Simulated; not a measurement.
# The cost of calculations on Ga64AsO95

The system is a supercell of composition Ga64AsO95 with a charge of −1 per cell. A run at the HSE06 level (160 atoms, 1×1×1 shifted k mesh) finished in 2.0 min, on one NVIDIA GB200 GPU and 8 threads of an Arm Neoverse V2. Every run below took under five minutes.

Cell: 160 atoms, edges of 12.277, 12.189 and 11.621 Å, angles of 90°, 103.7° and 90°, 10.56 Å³ per atom. Single point with forces, populations and analysis of states, run with an electronic-structure code. Settings: plane waves to 420 eV with PAW; a 1×1×1 shifted k mesh; no spin polarisation; symmetry off. HSE06 took 2.0 min on one NVIDIA GB200 GPU and 8 threads of an Arm Neoverse V2. Result: gap 2.59 eV, largest force 0.286 eV/Å.

Starting cell: 160 atoms, edges of 12.277, 12.189 and 11.621 Å, angles of 90°, 103.7° and 90°, 10.56 Å³ per atom. Its atoms' positions may differ from those above. Relaxation of the atoms, computed with an electronic-structure code. Further output: populations. Settings: plane waves to 420 eV with PAW; a 1×1×1 shifted k mesh; no spin polarisation; symmetry off. PBEsol took 16 s on one NVIDIA GB200 GPU and 8 threads of an Arm Neoverse V2. Result: gap 1.34 eV.

The HSE06 run was launched with `dft run in.yaml --threads 8 --pin off --max-ram 118750MiB --runs-dir r --events-out ev --progress --plain --backend cuda --devices 0, --max-vram 170GiB`.

Times are wall-clock times, each measured once on a host shared with other jobs, which makes it rough. Other jobs may have used the GPU too. The program was a development build of December 2026, and later builds may differ in speed. Gaps lie between the cell's highest filled and lowest empty level on the k mesh. Results belong to these settings; their convergence is not shown here.
